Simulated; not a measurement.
# C4H8Be at 2 levels of theory: results, times and hardware

C4H8Be has 13 atoms, and is taken here as neutral and with spin multiplicity 1. A run at the r²SCAN-D4/def2-SVP level (105 basis functions) took 1.9 s, on 2 threads of an Arm Neoverse V2. Every run below took under ten seconds.

Neighbour distances: C–C 1.53 to 1.55 Å, Be–C 1.68 to 2.12 Å, C–H 1.09 to 1.10 Å, Be–H 1.28 Å. Single points, run with an electronic-structure code. Each one ran with 2 threads of an Arm Neoverse V2.
- r²SCAN-D4 (def2-SVP, 105 functions; no search from other starts): 1.9 s; energy −171.67066 hartree
- HF (STO-3G, 33 functions): 0.12 s; energy −168.66824 hartree

No ratio is drawn from the two times, since the runs differ in settings.

The r²SCAN-D4/def2-SVP run was launched with `dft run input.yaml --threads 2 --pin off --max-ram 4350MiB --events-out events.jsonl --progress --plain --runs-dir runs`.

Times are wall-clock times, each measured once on a host shared with other jobs, which makes it rough. The program was a development build of December 2026, and later builds may differ in speed. Unless noted, its times include a search for a lower state from other starts. Results belong to these settings; their convergence is not shown here.
